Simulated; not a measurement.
# The cost of calculations on C2HBF

C2HBF has 5 atoms, and is taken here with a charge of +1 and with spin multiplicity 1. A run at the CCSD(T)/def2-TZVPP level (138 basis functions) needed 11 s, on 2 threads of an Intel Xeon 6975P-C (Granite Rapids). Every run below took under a minute.

Neighbour distances: C–C 1.29 Å, B–C 1.41 to 1.43 Å, F–H 0.93 Å. No bond of normal length joins C2B and HF, which come within 2.06 Å. Single points, computed with an electronic-structure code. Settings: def2-TZVPP (138 functions). Each run used 2 threads of an Intel Xeon 6975P-C (Granite Rapids).

| Method | Energy (hartree) | Correlation energy (hartree) | HOMO–LUMO gap (eV) | Wall time | Notes |
| --- | --- | --- | --- | --- | --- |
| PBE-D4 | −200.75314 | – | – | 0.55 s |  |
| r²SCAN-D4 | −200.86641 | – | – | 1.0 s |  |
| B3LYP-D4 | −200.97583 | – | – | 0.75 s |  |
| PBE0-D4 | −200.73765 | – | 3.84 | 0.70 s |  |
| ωB97M-V | −200.91171 | – | – | 1.8 s |  |
| CCSD(T) | −200.59881 | −0.70834 | – | 11 s | 4 frozen orbitals |

With matching settings and hardware, ωB97M-V took about 1.8 times as long as r²SCAN-D4, and CCSD(T) about 11 times. No ratio to r²SCAN-D4 is drawn for B3LYP-D4 or PBE0-D4, because of a very short run. The T1 diagnostic reaches 0.045, so coupled cluster is less dependable here than usual.

The CCSD(T) run was launched with `dft run in.yaml --threads 2 --pin off --events-out ev --progress --plain --max-ram 4352MiB`.

Times are wall-clock times, each measured once on a host shared with other jobs, which makes it rough. The program was a development build of December 2026, and later builds may differ in speed. Unless noted, its times include a search for a lower state from other starts. The results hold for the settings shown, and need not be converged.
